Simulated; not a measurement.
# The cost of calculations on Zn17BS18

The system is a supercell of composition Zn17BS18. A run at the r²SCAN level (36 atoms, 3×3×1 k mesh) finished in 7.3 min, on 4 threads of an Arm Neoverse V1.

Starting cell: 36 atoms, edges of 6.603, 6.603 and 18.690 Å, angles of 90°, 90° and 120°, 19.60 Å³ per atom. Relaxation of the atoms, run with an electronic-structure code. Further output: populations and field gradients. Settings: plane waves to 420 eV with PAW; a 3×3×1 k mesh; spin-polarised. PBE took 13 min on 4 threads of an Arm Neoverse V1. Result: no gap, net moment 0.56 μB.

Cell: 36 atoms, edges of 6.603, 6.603 and 18.690 Å, angles of 90°, 90° and 120°, 19.60 Å³ per atom. Its atoms' positions may differ from those above. Single point with forces, stress, populations and field gradients, computed with an electronic-structure code. Settings: plane waves to 500 eV with PAW; a 3×3×1 k mesh; spin-polarised. r²SCAN took 7.3 min on 4 threads of an Arm Neoverse V1. Result: no gap, pressure −1.5 GPa, largest force 0.376 eV/Å, net moment 0.56 μB.

The r²SCAN run was launched with `dft run input.yaml --threads 4 --pin off --max-ram 10240MiB --backend cpu --events-out ev --progress --plain --runs-dir out`.

Times are wall-clock times, each measured once on a host shared with other jobs, which makes it rough. The times of the program are those of a development build of December 2026. With spin, its times can include a search for a lower state. Some runs may not have reached the lowest state. The results hold for the settings shown, and need not be converged.
